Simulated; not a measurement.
# What PBE and CCSD(T) cost for BSiH3F

BSiH3F has 6 atoms, and is taken here with a charge of +1 and with spin multiplicity 1. A run at the CCSD(T)/def2-TZVPP level (146 basis functions) finished in 14 s, on 2 threads of an Arm Neoverse V1. Every run below took under a minute.

Neighbour distances: Si–F 1.95 Å, B–Si 2.31 Å, Si–H 1.48 Å, F–H 0.94 Å. Single points, computed with an electronic-structure code. Settings: def2-TZVPP (146 functions). Hardware for each run: 2 threads of an Arm Neoverse V1.
- PBE-D4: 1.2 s; energy −415.28703 hartree
- r²SCAN-D4: 2.5 s; energy −415.48196 hartree
- B3LYP-D4: 1.5 s; energy −415.61134 hartree
- PBE0-D4: 1.6 s; energy −415.32024 hartree, HOMO–LUMO gap 3.36 eV
- ωB97M-V: 6.0 s; energy −415.51920 hartree
- CCSD(T) (7 frozen orbitals): 14 s; energy −414.92360 hartree, correlation energy −0.48924 hartree

At the same numerical settings on the same kind of machine, r²SCAN-D4 took about 2.0 times as long as PBE-D4, ωB97M-V about 4.8 times and CCSD(T) about 11 times.

The CCSD(T) run was launched with `dft run in.yaml --threads 2 --pin off --events-out ev --progress --plain --max-ram 4352MiB`.

Each time is the wall time of a single run on a shared host, where other jobs can slow it. The times of the program are those of a development build of December 2026. Unless noted, its times include a search for a lower state from other starts. The results hold for the settings shown, and need not be converged.
